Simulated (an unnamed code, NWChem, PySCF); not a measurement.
# What PBE and CCSD(T) cost for C4H9N

C4H9N (SMILES NC1CCC1) has 14 atoms, and is taken here as neutral and with spin multiplicity 1. A run at the CCSD(T)/def2-TZVPP level (281 basis functions) finished in 3.8 s in the unnamed code, on one NVIDIA H100 GPU and 2 threads of an AMD EPYC 7R13 (Zen 3).

Neighbour distances: C–N 1.45 Å, C–C 1.54 Å, N–H 1.01 Å, C–H 1.09 to 1.10 Å. Single points, computed with the unnamed code. Each one ran with one NVIDIA H100 GPU and 2 threads of an AMD EPYC 7R13 (Zen 3).

| Method | Basis | Energy (hartree) | Correlation energy (hartree) | HOMO–LUMO gap (eV) | Dipole (D) | Wall time | Notes |
| --- | --- | --- | --- | --- | --- | --- | --- |
| PBE-D4 | def2-TZVPP (281 functions) | −212.36544 | – | 5.63 | 1.20 | 2.2 s | also forces |
| r²SCAN-D4 | def2-TZVPP (281 functions) | −212.51377 | – | 6.69 | 1.21 | 2.2 s | also forces |
| PBE0-D4 | def2-TZVPP (281 functions) | −212.39646 | – | 7.91 | – | 1.8 s |  |
| ωB97M-V | def2-TZVPP (281 functions) | −212.53575 | – | 11.70 | 1.24 | 3.0 s | also forces |
| ωB97X-V | def2-TZVPP (281 functions) | −212.58609 | – | 12.25 | – | 2.8 s |  |
| B2PLYP | def2-TZVPP (281 functions) | −212.44666 | – | – | – | 2.4 s | 5 frozen orbitals |
| MP2 | def2-QZVPP (555 functions) | −212.17347 | −0.95784 | – | – | 3.3 s | 5 frozen orbitals |
| CCSD(T) | def2-TZVPP (281 functions) | −212.18904 | −0.98335 | – | – | 3.8 s | 5 frozen orbitals |

No ratio to PBE-D4/def2-TZVPP is drawn for the higher levels, because of different settings or a GPU on a shared host.

Neighbour distances: C–N 1.45 Å, C–C 1.54 Å, N–H 1.01 Å, C–H 1.09 to 1.10 Å. Single points, computed with the unnamed code. Settings: def2-TZVPP (281 functions). Hardware for each run: 4 threads of an Arm Neoverse V1.

| Method | Energy (hartree) | Correlation energy (hartree) | HOMO–LUMO gap (eV) | Wall time | Notes |
| --- | --- | --- | --- | --- | --- |
| BLYP-D4 | −212.54986 | – | 5.50 | 2.4 s |  |
| RPA@PBE | −212.64155 | −1.48142 | – | 6.0 s | 5 frozen orbitals |

On like hardware and at like settings, RPA@PBE took about 2.5 times as long as BLYP-D4.

Neighbour distances: C–N 1.45 Å, C–C 1.54 Å, N–H 1.01 Å, C–H 1.09 to 1.10 Å. Single points, run with PySCF 2.14.0.

| Method | Basis | Energy (hartree) | Correlation energy (hartree) | HOMO–LUMO gap (eV) | Dipole (D) | Hardware | Notes |
| --- | --- | --- | --- | --- | --- | --- | --- |
| PBE | def2-SVP (115 functions) | −212.11692 | – | 5.89 | 1.26 | 1 thread, AMD EPYC 9R14 (Zen 4) |  |
| r²SCAN | def2-SVP (115 functions) | −212.26992 | – | 6.94 | 1.28 | 1 thread, AMD EPYC 9R14 (Zen 4) |  |
| HF | def2-SVP (115 functions) | −210.97102 | – | 15.14 | 1.34 | 1 thread, Intel Xeon at 2.5 GHz (Skylake/Cascade Lake) | also forces |
| PBE0 | def2-SVP (115 functions) | −212.15521 | – | 8.35 | 1.29 | 1 thread, Intel Xeon at 2.7 GHz |  |
| B2PLYP | 6-31G (63 functions) | −212.15086 | – | – | – | 1 thread, Intel Xeon at 2.5 GHz (Skylake/Cascade Lake) | 5 frozen orbitals |
| CCSD(T) | def2-SVP (115 functions) | −211.78716 | −0.81614 | – | – | 1 thread, AMD EPYC 9R14 (Zen 4) | 5 frozen orbitals |

The geometry is the same as just above. Single points with forces, computed with NWChem 7.3.0. Settings: def2-SVP (115 functions). Hardware for each run: 1 thread of an Intel Xeon 6975P-C (Granite Rapids).

| Method | Energy (hartree) | Correlation energy (hartree) | HOMO–LUMO gap (eV) | Dipole (D) | Notes |
| --- | --- | --- | --- | --- | --- |
| PBE | −212.11692 | – | 5.89 | 1.26 |  |
| HF | −210.97102 | – | – | 1.34 |  |
| PBE0 | −212.15521 | – | 8.35 | 1.29 |  |
| MP2 | −211.70574 | −0.73472 | – | – | 5 frozen orbitals |

With matching settings and hardware, PBE0 took about as long as PBE. No ratio to PBE is drawn for MP2, since the runs differ in settings.

The CCSD(T)/def2-TZVPP run was launched with `dft run in.yaml --threads 2 --pin off --events-out ev --progress --plain --max-ram 31744MiB --backend cuda --devices 0, --max-vram 18GiB`.

Times are wall-clock times, each measured once on a host shared with other jobs, which makes it rough. Other jobs may have used the GPU too. The times of the unnamed code are those of a development build of December 2026. Unless noted, its times include a search for a lower state from other starts. Results belong to these settings; their convergence is not shown here.
